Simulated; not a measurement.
# CH8BNO3 at 2 levels of theory: results, times and hardware

CH8BNO3 (SMILES [NH3+][BH2-]OC(O)O) has 14 atoms, and is taken here as neutral and with spin multiplicity 1. A run at the r²SCAN-D4/def2-SVP level (124 basis functions) needed 2.6 s, on 2 threads of an Arm Neoverse V1. Every run below took under ten seconds.

Neighbour distances include: C–O 1.35 to 1.43 Å, B–O 1.46 Å, B–N 1.68 Å, O–H 0.97 Å. Single points, computed with an electronic-structure code. Each one ran with 2 threads of an Arm Neoverse V1.
- r²SCAN-D4 (def2-SVP, 124 functions; no search from other starts): 2.6 s; energy −347.80352 hartree, HOMO–LUMO gap 7.24 eV
- HF (STO-3G, 38 functions): 0.20 s; energy −341.74779 hartree

No ratio is drawn from the two times, since the runs differ in settings.

The r²SCAN-D4/def2-SVP run was launched with `dft run input.yaml --threads 2 --pin off --max-ram 5220MiB --events-out events.jsonl --progress --plain --runs-dir runs`.

Times are wall-clock times, each measured once on a shared host, where other jobs can slow it. The program was a development build of December 2026, and later builds may differ in speed. Unless noted, its times include a search for a lower state from other starts. The results hold for the settings shown, and need not be converged.
